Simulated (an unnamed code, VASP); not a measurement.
The cost of calculations on Y2HgSe4

The system is a crystal of composition Y2HgSe4. A relaxation of cell and atoms at the r²SCAN+rVV10 level (7 atoms, 6×6×6 k mesh) finished in 2.4 min in the unnamed code, on 4 threads of an Arm Neoverse V1.

Starting cell: 7 atoms, space group I-42m, edges of 6.253 Å, angles of 113.5°, 113.5° and 101.6°, 26.51 Å³ per atom. Relaxation of cell and atoms, run with the unnamed code. Settings: plane waves to 500 eV with PAW; a 6×6×6 k mesh; no spin polarisation. r²SCAN+rVV10 took 2.4 min on 4 threads of an Arm Neoverse V1. Result: relaxed volume 27.93 Å³/atom, gap 0.74 eV.

The cell is the same as at the start above. Single point with forces and stress, run with VASP 6.6.1. Settings: plane waves to 500 eV with PAW (Hg, Se, Y_sv); a 6×6×6 k mesh; no spin polarisation; PBEsol. Result: no gap, pressure 0.2 GPa, largest force 0.044 eV/Å.

The r²SCAN+rVV10 run was launched with:
    dft run input.yaml --threads 4 --pin off --max-ram 4608MiB --backend cpu --events-out ev --progress --plain --runs-dir out

Times are wall-clock times, each measured once on a host shared with other jobs, which makes it rough. The unnamed code was a development build of December 2026, and later builds may differ in speed. Gaps are read on the k mesh, which can miss the band edges. Results belong to these settings; their convergence is not shown here.
